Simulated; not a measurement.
# Timings for C2H6FY: LDA, CCSD(T) and more

C2H6FY (SMILES [CH3][Y]([CH3])[F]) has 10 atoms, and is taken here as neutral and with spin multiplicity 1. A run at the CCSD(T)/def2-TZVPP level (233 basis functions) needed 90 s, on 4 threads of an Intel Xeon Platinum 8259CL (Cascade Lake).

Neighbour distances: Y–F 1.99 Å, Y–C 2.34 Å, C–H 1.10 Å. Single points, computed with an electronic-structure code. Settings: core potential. Hardware for each run: 4 threads of an Intel Xeon Platinum 8259CL (Cascade Lake).

| Method | Basis | Energy (hartree) | Correlation energy (hartree) | HOMO–LUMO gap (eV) | Dipole (D) | Wall time | Notes |
| --- | --- | --- | --- | --- | --- | --- | --- |
| LDA | def2-TZVPP (233 functions) | −216.60799 | – | 2.65 | – | 1.4 s |  |
| BLYP-D4 | def2-TZVPP (233 functions) | −218.05942 | – | 2.46 | – | 2.5 s |  |
| B97M-V | def2-TZVPP (233 functions) | −218.11366 | – | 3.05 | – | 8.5 s |  |
| r²SCAN | def2-TZVPP (233 functions) | −218.05800 | – | – | 3.92 | 3.9 s | also forces |
| BHLYP-D4 | def2-TZVPP (233 functions) | −217.97582 | – | 6.13 | – | 2.8 s |  |
| HSE06-D4 | def2-TZVPP (233 functions) | −217.91784 | – | 3.82 | – | 2.9 s |  |
| PBE0-D4 | def2-TZVPP (233 functions) | −217.92890 | – | 4.57 | – | 2.7 s |  |
| PBE-QIDH | def2-TZVPP (233 functions) | −217.84811 | – | – | – | 4.9 s | 3 frozen orbitals |
| MP2 | def2-QZVPP (432 functions) | −217.68912 | −0.97884 | – | – | 14 s | 3 frozen orbitals |
| RPA@PBE | def2-TZVPP (233 functions) | −218.05237 | −1.40754 | – | – | 6.0 s | 3 frozen orbitals |
| CCSD(T) | def2-TZVPP (233 functions) | −217.64295 | −0.94502 | – | – | 90 s | 3 frozen orbitals |

On like hardware and at like settings, PBE-QIDH/def2-TZVPP took about 3.6 times as long as LDA/def2-TZVPP, RPA@PBE/def2-TZVPP about 4.5 times and CCSD(T)/def2-TZVPP about 67 times. No ratio to LDA/def2-TZVPP is drawn for r²SCAN/def2-TZVPP or MP2/def2-QZVPP, since the runs differ in settings.

The CCSD(T)/def2-TZVPP run was launched with `dft run in.yaml --threads 4 --pin off --events-out ev --progress --plain --max-ram 10444MiB`.

Times are wall-clock times, each measured once on a shared host, where other jobs can slow it. The program was a development build of December 2026, and later builds may differ in speed. Unless noted, its times include a search for a lower state from other starts. Results belong to these settings; their convergence is not shown here.
